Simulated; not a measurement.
# The cost of calculations on C2H8Zn

C2H8Zn has 11 atoms, and is taken here as neutral and with spin multiplicity 1. A run at the CCSD(T)/def2-TZVPP level (238 basis functions) needed 44 s, on 8 threads of an Arm Neoverse V2. Every run below took under a minute.

Neighbour distances: Zn–C 1.94 to 2.18 Å, Zn–H 1.63 to 1.78 Å, C–H 1.09 Å. The geometry comes from a search for a transition state. Single points, computed with an electronic-structure code. Each one ran with 8 threads of an Arm Neoverse V2.

| Method | Basis | Energy (hartree) | Correlation energy (hartree) | HOMO–LUMO gap (eV) | Wall time | Notes |
| --- | --- | --- | --- | --- | --- | --- |
| LDA | def2-TZVPP (238 functions) | −1856.66521 | – | – | 0.60 s |  |
| PBE-D4 | def2-TZVPP (238 functions) | −1859.96921 | – | – | 0.90 s |  |
| B97M-V | def2-TZVPP (238 functions) | −1859.99867 | – | – | 3.7 s |  |
| r²SCAN-D4 | def2-TZVPP (238 functions) | −1860.28889 | – | – | 1.9 s |  |
| HF | STO-3G (36 functions) | −1836.48472 | – | – | 0.20 s |  |
| B3LYP-D4 | def2-TZVPP (238 functions) | −1860.42364 | – | – | 1.1 s |  |
| PBE0-D4 | def2-TZVPP (238 functions) | −1860.00179 | – | 6.26 | 1.2 s |  |
| ωB97M-V | def2-TZVPP (238 functions) | −1860.18218 | – | – | 3.4 s |  |
| PBE-QIDH | def2-TZVPP (238 functions) | −1859.73833 | – | – | 2.2 s | 11 frozen orbitals |
| MP2 | def2-QZVPP (454 functions) | −1859.12989 | −0.99133 | – | 8.0 s | 11 frozen orbitals |
| RPA@PBE | def2-TZVPP (238 functions) | −1859.41052 | −1.37712 | – | 2.0 s | 11 frozen orbitals |
| CCSD(T) | def2-TZVPP (238 functions) | −1859.04246 | −0.95022 | – | 44 s | 11 frozen orbitals |

With matching settings and hardware, PBE-QIDH/def2-TZVPP took about 0.60 times as long as B97M-V/def2-TZVPP, RPA@PBE/def2-TZVPP about 0.55 times and CCSD(T)/def2-TZVPP about 12 times. A ratio under one can come from fewer iterations or a quieter host. No ratio to B97M-V/def2-TZVPP is drawn for MP2/def2-QZVPP, since the runs differ in settings.

The CCSD(T)/def2-TZVPP run was launched with `dft run in.yaml --threads 8 --pin off --events-out ev --progress --plain --max-ram 19148MiB`.

Times are wall-clock times, each measured once on a host shared with other jobs, which makes it rough. The program was a development build of December 2026, and later builds may differ in speed. Unless noted, its times include a search for a lower state from other starts. The results hold for the settings shown, and need not be converged.
